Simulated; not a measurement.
# What PBE and CCSD(T) cost for CH3FSi2

CH3FSi2 has 7 atoms, and is taken here as neutral and with spin multiplicity 1. A run at the CCSD(T)/def2-TZVPP level (188 basis functions) finished in 14 s, on 2 threads of an AMD EPYC 9R45 (Zen 5). Every run below took under a minute.

Neighbour distances: Si–F 1.63 Å, Si–C 1.71 to 1.84 Å, Si–H 1.47 to 1.48 Å, C–H 1.09 Å. Single points, computed with an electronic-structure code. Settings: def2-TZVPP (188 functions). Hardware for each run: 2 threads of an AMD EPYC 9R45 (Zen 5).

| Method | Energy (hartree) | Correlation energy (hartree) | HOMO–LUMO gap (eV) | Wall time | Notes |
| --- | --- | --- | --- | --- | --- |
| PBE-D4 | −718.35362 | – | – | 0.75 s |  |
| r²SCAN-D4 | −718.67308 | – | – | 1.3 s |  |
| B3LYP-D4 | −718.84977 | – | – | 0.95 s |  |
| PBE0-D4 | −718.40661 | – | 3.78 | 1.0 s |  |
| ωB97M-V | −718.71434 | – | – | 2.8 s |  |
| CCSD(T) | −717.66325 | −0.68845 | – | 14 s | 12 frozen orbitals |

On like hardware and at like settings, ωB97M-V took about 2.1 times as long as r²SCAN-D4, and CCSD(T) about 10 times. No ratio to r²SCAN-D4 is drawn for B3LYP-D4, because of a very short run.

The CCSD(T) run was launched with `dft run in.yaml --threads 2 --pin off --events-out ev --progress --plain --max-ram 4352MiB`.

Times are wall-clock times, each measured once on a host shared with other jobs, which makes it rough. The times of the program are those of a development build of December 2026. Unless noted, its times include a search for a lower state from other starts. Results belong to these settings; their convergence is not shown here.
